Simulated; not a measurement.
# What PBE and r²SCAN cost for Re2Cd2O7

The system is a periodic cell of composition Re2Cd2O7. A relaxation of cell and atoms at the r²SCAN level (22 atoms, 6×6×6 k mesh) finished in 1.9 min, on 6 threads of an Intel Xeon Platinum 8259CL (Cascade Lake). Every run below took under five minutes.

Starting cell: 22 atoms, space group Fd-3m, edges of 7.226 Å, angles of 60°, 12.13 Å³ per atom. Relaxation of cell and atoms, run with an electronic-structure code. Settings: plane waves to 500 eV with PAW (an earlier set); a 6×6×6 k mesh; no spin polarisation. r²SCAN took 1.9 min on 6 threads of an Intel Xeon Platinum 8259CL (Cascade Lake). Result: relaxed volume 12.20 Å³/atom, no gap.

The starting cell is the same as at the start above. Relaxation of the atoms, computed with an electronic-structure code. Further output: populations. Settings: plane waves to 420 eV with PAW; a 4×4×4 k mesh; spin-polarised; started from an earlier run. PBE+U (U = 2 eV on Re) took 25 s on 8 threads of an Arm Neoverse V1. Result: no gap, net moment 8.00 μB.

The r²SCAN run was launched with `dft run input.yaml --threads 6 --pin off --max-ram 14336MiB --backend cpu --events-out ev --progress --plain --runs-dir out`.

Each time is the wall time of a single run on a shared host, where other jobs can slow it. The program was a development build of December 2026, and later builds may differ in speed. The results hold for the settings shown, and need not be converged.
